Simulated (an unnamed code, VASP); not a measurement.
# Na3BTe3: results and run times by method

The system is a crystal of composition Na3BTe3. A relaxation of cell and atoms at the r²SCAN+rVV10 level (7 atoms, 4×4×4 k mesh) took 15 min in VASP, with 1 MPI rank on an Intel Xeon Platinum 8488C (Sapphire Rapids).

Starting cell: 7 atoms, space group Pm-3m, edges of 5.888 Å, angles of 90°, 29.16 Å³ per atom. Relaxation of cell and atoms, computed with VASP 6.6.1. Settings: plane waves to 550 eV with PAW (B, Na_pv, Te); a 4×4×4 k mesh; no spin polarisation. r²SCAN+rVV10 took 15 min with 1 MPI rank on an Intel Xeon Platinum 8488C (Sapphire Rapids). Result: relaxed volume 29.81 Å³/atom, no gap.

The time of r²SCAN+rVV10 includes a first relaxation with PBE, which took 2.1 min.

Starting cell: 7 atoms, space group Pm-3m, edges of 5.773 Å, angles of 90°, 27.48 Å³ per atom. Relaxation of cell and atoms, run with the unnamed code. Settings: plane waves to 420 eV with PAW; a 4×4×4 k mesh; no spin polarisation; PBEsol. Result: relaxed volume 29.16 Å³/atom, no gap.

Each step of the r²SCAN+rVV10 run was launched with `mpirun -np 1 vasp_std > vasp.out`.

Times are wall-clock times, each measured once on a host shared with other jobs, which makes it rough. The unnamed code was a development build of December 2026. Results belong to these settings; their convergence is not shown here.
